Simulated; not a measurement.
# The cost of calculations on SiN2H

SiN2H has 4 atoms, and is taken here as neutral and with spin multiplicity 2. A run at the B2PLYP/def2-QZVPP level (214 basis functions) finished in 78 s, on 1 thread of an Arm Neoverse V1.

Neighbour distances: Si–N 1.70 Å, Si–H 1.48 Å. Single points, run with an electronic-structure code. Settings: unrestricted.

| Method | Basis | Energy (hartree) | Correlation energy (hartree) | Wall time | Hardware | Notes |
| --- | --- | --- | --- | --- | --- | --- |
| BLYP | def2-QZVPP (214 functions) | −399.44364 | – | 70 s | 1 thread, Arm Neoverse V1 |  |
| PBE | def2-QZVPP (214 functions) | −399.17776 | – | 69 s | 1 thread, Arm Neoverse V1 |  |
| B97M-V | def2-QZVPP (214 functions) | −399.35252 | – | 4.1 min | 1 thread, Arm Neoverse V1 |  |
| r²SCAN | def2-QZVPP (214 functions) | −399.36843 | – | 3.5 min | 1 thread, Arm Neoverse V1 |  |
| HF | def2-QZVPP (214 functions) | −398.32834 | – | 88 s | 1 thread, Arm Neoverse V1 |  |
| B3LYP | def2-QZVPP (214 functions) | −399.47007 | – | 58 s | 1 thread, Arm Neoverse V1 |  |
| PBE0 | def2-QZVPP (214 functions) | −399.19418 | – | 66 s | 1 thread, Arm Neoverse V1 |  |
| ωB97M-V | def2-QZVPP (214 functions) | −399.38447 | – | 3.3 min | 1 thread, Arm Neoverse V1 |  |
| B2PLYP | def2-QZVPP (214 functions) | −399.24836 | – | 78 s | 1 thread, Arm Neoverse V1 | 7 frozen orbitals |
| RPA@PBE | cc-pVDZ (51 functions) | −398.79863 | −0.61055 | 12 s | 1 thread, AMD EPYC 7B13 (Zen 3) | 7 frozen orbitals |

No ratio to PBE/def2-QZVPP is drawn for the higher levels, because of different hardware or settings or searches for a lower state. ⟨S²⟩ of the unrestricted determinant reaches 2.14, against 0.75 for a pure spin state.

The B2PLYP/def2-QZVPP run was launched with `dft run in.yaml --threads 1 --pin off --events-out ev --progress --plain --max-ram 2393MiB`.

Each time is the wall time of a single run on a host shared with other jobs, which makes it rough. The times of the program are those of a development build of December 2026. Unless noted, its times include a search for a lower state from other starts. The results hold for the settings shown, and need not be converged.
